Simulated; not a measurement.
# HfNCl: results and run times by method

The system is a crystal of composition HfNCl. A run at the HSE06 level (6 atoms, 6×6×6 k mesh) took 5.4 min, on 4 threads of an Arm Neoverse V1.

Cell: 6 atoms, space group R-3m, edges of 9.452 Å, angles of 21.7°, 16.93 Å³ per atom. Single points with forces, stress and bands on a path, computed with an electronic-structure code. Settings: no spin polarisation. Each run used 4 threads of an Arm Neoverse V1.
- PBE (plane waves to 420 eV with PAW; 8×8×8 mesh): 6.1 s; gap 2.30 eV, pressure 3.7 GPa, largest force 0.113 eV/Å
- r²SCAN (plane waves to 500 eV with PAW; 8×8×8 mesh; also fields on a grid): 14 s; gap 2.62 eV, pressure 1.2 GPa, largest force 0.010 eV/Å
- HSE06 (plane waves to 420 eV with PAW; 6×6×6 mesh; also fields on a grid): 5.4 min; gap 3.20 eV, pressure 1.3 GPa, largest force 0.062 eV/Å
- PBE0 (plane waves to 420 eV with PAW; 6×6×6 mesh; also fields on a grid): 5.4 min; gap 3.93 eV, pressure 1.3 GPa, largest force 0.058 eV/Å

No ratio to PBE is drawn for r²SCAN, HSE06 or PBE0, since the runs differ in settings.

Starting cell: 6 atoms, space group R-3m, edges of 9.938 Å, angles of 20.6°, 17.77 Å³ per atom. Relaxation of cell and atoms, computed with an electronic-structure code. Further output: fields on a grid. Settings: plane waves to 500 eV with PAW; an 8×8×8 k mesh; no spin polarisation. r²SCAN+rVV10 took 4.8 min on 2 threads of an Arm Neoverse N1. Result: relaxed volume 16.93 Å³/atom, gap 2.60 eV.

The HSE06 run was launched with `dft run input.yaml --threads 4 --pin off --max-ram 5529MiB --backend cpu --events-out ev --progress --plain --runs-dir out`.

Each time is the wall time of a single run on a host shared with other jobs, which makes it rough. The times of the program are those of a development build of December 2026. Gaps are read on the k mesh, which can miss the band edges. Results belong to these settings; their convergence is not shown here.
